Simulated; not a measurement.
# PtF2 at 3 levels of theory: results, times and hardware

The system is a crystal of composition PtF2. A run at the HSE06 level (6 atoms, 4×4×6 k mesh) needed 27 min, on 1 thread of an Intel Xeon Platinum 8259CL (Cascade Lake).

Cell: 6 atoms, space group Cmce, edges of 5.448, 5.448 and 4.314 Å, angles of 90°, 90° and 119°, 18.66 Å³ per atom. Single points, computed with an electronic-structure code. Settings: plane waves to 420 eV with PAW; no spin polarisation. Hardware for each run: 1 thread of an Intel Xeon Platinum 8259CL (Cascade Lake).

| Method | k mesh | Gap (eV) | Pressure (GPa) | Largest force (eV/Å) | Wall time | Notes |
| --- | --- | --- | --- | --- | --- | --- |
| PBE | 6×6×6 | 1.06 | – | – | 13 s | started from an earlier run; also analysis of states |
| PBEsol | 6×6×6 | 0.99 | −3.8 | 0.371 | 2.2 min | also forces, stress, bands on a path, DOS, Bader charges, populations and fields on a grid |
| HSE06 | 4×4×6 | 3.10 | −3.2 | 0.450 | 27 min | also forces, stress, bands on a path, DOS, populations and fields on a grid |

No ratio to PBE is drawn for HSE06, since the runs differ in settings.

The HSE06 run was launched with `dft run input.yaml --threads 1 --pin off --max-ram 2560MiB --backend cpu --events-out ev --progress --plain --runs-dir out`.

Times are wall-clock times, each measured once on a shared host, where other jobs can slow it. The times of the program are those of a development build of December 2026. Gaps are read on the k mesh, which can miss the band edges. The results hold for the settings shown, and need not be converged.
